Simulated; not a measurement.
As2S2: results and run times by method

As2S2 has 4 atoms, and is taken here as neutral and with spin multiplicity 5, which need not be its ground state. A run at the MP2/def2-TZVP level (170 basis functions) took 8.0 s, on 4 threads of an Arm Neoverse N1, building on an earlier run. Every run below took under a minute.

Neighbour distances: As–As 2.50 Å, As–S 2.17 to 2.18 Å. Single points, run with an electronic-structure code. Settings: unrestricted; no search from other starts. Each run used 4 threads of an Arm Neoverse N1.

Method     Basis                      Energy (hartree)  Correlation energy (hartree)  Wall time  Notes
PBE-D4     def2-TZVP (170 functions)  −5267.12303       –                             4.8 s      started from an earlier run
B97M-V     def2-TZVP (170 functions)  −5267.07584       –                             18 s       started from an earlier run
r²SCAN-D4  def2-TZVP (170 functions)  −5268.04984       –                             13 s       started from an earlier run
HF         STO-3G (54 functions)      −5204.92322       –                             0.65 s
PBE0-D4    def2-TZVP (170 functions)  −5267.30155       –                             11 s       started from an earlier run
ωB97M-V    def2-TZVP (170 functions)  −5267.81642       –                             33 s       started from an earlier run
MP2        def2-TZVP (170 functions)  −5264.24076       −0.75954                      8.0 s      28 frozen orbitals; started from an earlier run

No ratio to PBE-D4/def2-TZVP is drawn for the higher levels, because of a start from an earlier run.

The MP2/def2-TZVP run was launched with:
    dft run in.yaml --threads 4 --pin off --events-out ev --progress --plain --max-ram 4787MiB

Times are wall-clock times, each measured once on a host shared with other jobs, which makes it rough. The program was a development build of December 2026, and later builds may differ in speed. Results belong to these settings; their convergence is not shown here.
